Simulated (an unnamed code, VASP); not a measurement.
# The cost of calculations on Si47C48

The system is a supercell of composition Si47C48 with a charge of −4 per cell. A run at the HSE06 level (95 atoms, 1×1×1 shifted k mesh) finished in 14 s in the unnamed code, on one NVIDIA GB200 GPU and 8 threads of an Arm Neoverse V2.

Cell: 95 atoms, edges of 9.228, 10.656 and 10.095 Å, angles of 90°, 10.45 Å³ per atom. Single point with forces, populations and analysis of states, computed with the unnamed code. Settings: plane waves to 420 eV with PAW; a 1×1×1 shifted k mesh; no spin polarisation; symmetry off. HSE06 took 14 s on one NVIDIA GB200 GPU and 8 threads of an Arm Neoverse V2. Result: largest force 0.207 eV/Å.

At one k point in this cell, the results of HSE06 may be off.

The cell is the same as above. Single point with forces and stress, run with VASP 6.6.1. Settings: plane waves to 520 eV with PAW (C, Si); a 1×1×1 shifted k mesh; no spin polarisation; symmetry off; PBEsol. Result: largest force 0.062 eV/Å.

The HSE06 run was launched with `dft run in.yaml --threads 8 --pin off --max-ram 118750MiB --runs-dir r --events-out ev --progress --plain --backend cuda --devices 0, --max-vram 170GiB`.

Each time is the wall time of a single run on a host shared with other jobs, which makes it rough. Other jobs may have used the GPU too. The unnamed code was a development build of December 2026, and later builds may differ in speed. The results hold for the settings shown, and need not be converged.
